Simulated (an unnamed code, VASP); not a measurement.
# Timings for Hf7GaO15: PBE, HSE06 and more

The system is a supercell of composition Hf7GaO15 with a charge of +1 per cell. A run at the HSE06 level (23 atoms, 1×1×1 shifted k mesh) finished in 13 s in the unnamed code, on one NVIDIA H100 GPU and 2 threads of an AMD EPYC 7R13 (Zen 3).

Cell: 23 atoms, edges of 7.192, 7.352 and 7.330 Å, angles of 58.7°, 60.8° and 60.5°, 11.91 Å³ per atom. Single points with forces, run with the unnamed code. Settings: no spin polarisation. Each one ran with one NVIDIA H100 GPU and 2 threads of an AMD EPYC 7R13 (Zen 3).

| Method | Basis | k mesh | Gap (eV) | Largest force (eV/Å) | Wall time |
| --- | --- | --- | --- | --- | --- |
| PBE | PAW (an earlier set), 420 eV | 2×2×2 shifted | 3.69 | 0.432 | 3.1 s |
| r²SCAN | PAW (an earlier set), 500 eV | 1×1×1 shifted | 4.12 | 0.202 | 3.6 s |
| HSE06 | PAW (an earlier set), 420 eV | 1×1×1 shifted | 5.23 | 0.294 | 13 s |

No ratio to PBE is drawn for r²SCAN or HSE06, since the runs differ in settings.

Another structure of this composition: 23 atoms, edges of 7.471, 6.784 and 7.336 Å, angles of 63.8°, 65.7° and 61.7°, 12.35 Å³ per atom. Single points with forces and stress, computed with VASP 6.6.1. Settings: a 1×1×1 shifted k mesh; no spin polarisation. Each one ran with 1 MPI rank on an Intel Xeon (Emerald Rapids).

| Method | Basis | Largest force (eV/Å) | Notes |
| --- | --- | --- | --- |
| PBE | PAW (Ga_d, Hf_pv, O), 520 eV | 0.259 |  |
| r²SCAN | PAW (Ga_d, Hf_pv, O), 580 eV | 0.315 | symmetry off; also fields on a grid |
| HSE06 | PAW (Ga_d, Hf_pv, O), 520 eV | 0.456 | PRECFOCK = Fast; symmetry off |

Each step of the HSE06 (VASP) run was launched with `mpirun -np 1 vasp_std > vasp.out`.

Times are wall-clock times, each measured once on a shared host, where other jobs can slow it. Other jobs may have used the GPU too. The times of the unnamed code are those of a development build of December 2026. Gaps lie between the cell's highest filled and lowest empty level on the k mesh. The 1×1×1 mesh is coarse, and a denser one would cost more. The results hold for the settings shown, and need not be converged.
